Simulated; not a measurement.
Timings for SiH2SO2Cl: PBE, CCSD(T) and more

SiH2SO2Cl (SMILES O[Si](O)([S])Cl) has 7 atoms, and is taken here as neutral and with spin multiplicity 2. A run at the CCSD(T)/def2-SVP level (92 basis functions) took 2.0 min, on 1 thread of an Arm Neoverse V2. Every run below took under five minutes.

Neighbour distances: Si–Cl 2.05 Å, Si–S 2.10 Å, Si–O 1.62 to 1.63 Å, O–H 0.96 Å. Single points, run with an electronic-structure code. Settings: def2-SVP (92 functions); unrestricted. Each one ran with 1 thread of an Arm Neoverse V2.

Method   Energy (hartree)  Correlation energy (hartree)  Wall time  Notes
PBE      −1298.52232       –                             20 s
SVWN5    −1294.12021       –                             9.9 s
r²SCAN   −1299.04426       –                             51 s
HF       −1296.53411       –                             11 s
B3LYP    −1299.23416       –                             29 s
PBE0     −1298.62419       –                             35 s
ωB97X    −1299.14566       –                             2.6 min
MP2      −1297.22531       −0.69120                      10 s       17 frozen orbitals
CCSD(T)  −1297.28059       −0.74649                      2.0 min    17 frozen orbitals

No ratio to PBE is drawn for the higher levels, because of different settings or searches for a lower state. MP2 gives 93 % of the correlation energy of CCSD(T).

The CCSD(T) run was launched with:
    dft run in.yaml --threads 1 --pin off --max-ram 2610MiB --events-out events.jsonl --progress --plain --runs-dir runs

Times are wall-clock times, each measured once on a host shared with other jobs, which makes it rough. The program was a development build of December 2026, and later builds may differ in speed. Unless noted, its times include a search for a lower state from other starts. The results hold for the settings shown, and need not be converged.
